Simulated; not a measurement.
# Timings for Ge3F6: PBE, MP2 and more

Ge3F6 has 9 atoms, and is taken here as neutral and with spin multiplicity 1. A run at the MP2/def2-TZVP level (330 basis functions) took 44 s, on 4 threads of an Intel Xeon at 2.5 GHz, building on an earlier run. Every run below took under a minute.

Neighbour distances: Ge–F 1.77 to 2.03 Å. Single points, run with an electronic-structure code. Settings: def2-TZVP (330 functions); no search from other starts; started from an earlier run. Each run used 4 threads of an Intel Xeon at 2.5 GHz.
- PBE-D4 (also forces): 17 s; energy −6829.17257 hartree, HOMO–LUMO gap 4.87 eV, dipole 2.14 D
- r²SCAN-D4: 24 s; energy −6830.38278 hartree, HOMO–LUMO gap 5.36 eV
- HF: 30 s; energy −6823.28909 hartree, HOMO–LUMO gap 12.80 eV
- PBE0-D4: 31 s; energy −6829.29602 hartree, HOMO–LUMO gap 6.88 eV
- MP2 (33 frozen orbitals): 44 s; energy −6825.49457 hartree, correlation energy −2.20540 hartree

No ratio to PBE-D4 is drawn for r²SCAN-D4, PBE0-D4 or MP2, since the runs differ in settings.

The MP2 run was launched with `dft run in.yaml --threads 4 --pin off --events-out ev --progress --plain --max-ram 6963MiB`.

Each time is the wall time of a single run on a host shared with other jobs, which makes it rough. The times of the program are those of a development build of December 2026. Results belong to these settings; their convergence is not shown here.
